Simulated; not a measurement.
# Timings for H2Te3: PBE, CCSD(T) and more

H2Te3 has 5 atoms, and is taken here as neutral and with spin multiplicity 1. A run at the CCSD(T)/def2-TZVPP level (178 basis functions) needed 35 s, on 4 threads of an AMD EPYC 9B45 (Zen 5), building on an earlier run. Every run below took under a minute.

Neighbour distances: Te–Te 2.72 Å, Te–H 1.67 Å. Single points, computed with an electronic-structure code. Settings: no search from other starts; core potential; started from an earlier run. Each run used 4 threads of an AMD EPYC 9B45 (Zen 5).

| Method | Basis | Energy (hartree) | Correlation energy (hartree) | HOMO–LUMO gap (eV) | Wall time | Notes |
| --- | --- | --- | --- | --- | --- | --- |
| LDA | def2-TZVP (162 functions) | −804.15449 | – | 2.35 | 0.35 s |  |
| PBE-D4 | def2-TZVP (162 functions) | −805.31367 | – | 2.42 | 0.50 s |  |
| r²SCAN-D4 | def2-TZVP (162 functions) | −805.64040 | – | 2.75 | 0.95 s |  |
| HF | def2-TZVP (162 functions) | −802.21458 | – | 9.16 | 0.95 s |  |
| LC-ωPBE | def2-TZVP (162 functions) | −805.41634 | – | 8.45 | 0.80 s |  |
| PBE0-D4 | def2-TZVP (162 functions) | −805.36336 | – | 4.08 | 0.85 s |  |
| r²SCANh-D4 | def2-TZVP (162 functions) | −805.60570 | – | 3.35 | 1.2 s |  |
| B2PLYP | def2-TZVP (162 functions) | −804.78759 | – | – | 1.5 s | 12 frozen orbitals |
| MP2 | def2-TZVP (162 functions) | −803.59641 | −1.38179 | – | 1.1 s | 12 frozen orbitals |
| RPA@PBE | def2-TZVP (162 functions) | −803.93464 | −1.76614 | – | 1.6 s | 12 frozen orbitals |
| CCSD(T) | def2-TZVPP (178 functions) | −803.57605 | −1.36077 | – | 35 s | 12 frozen orbitals |

No ratio to PBE-D4/def2-TZVP is drawn for the higher levels, because of different settings or a start from an earlier run.

The CCSD(T)/def2-TZVPP run was launched with `dft run in.yaml --threads 4 --pin off --events-out ev --progress --plain --max-ram 3916MiB`.

Each time is the wall time of a single run on a host shared with other jobs, which makes it rough. The times of the program are those of a development build of December 2026. Results belong to these settings; their convergence is not shown here.
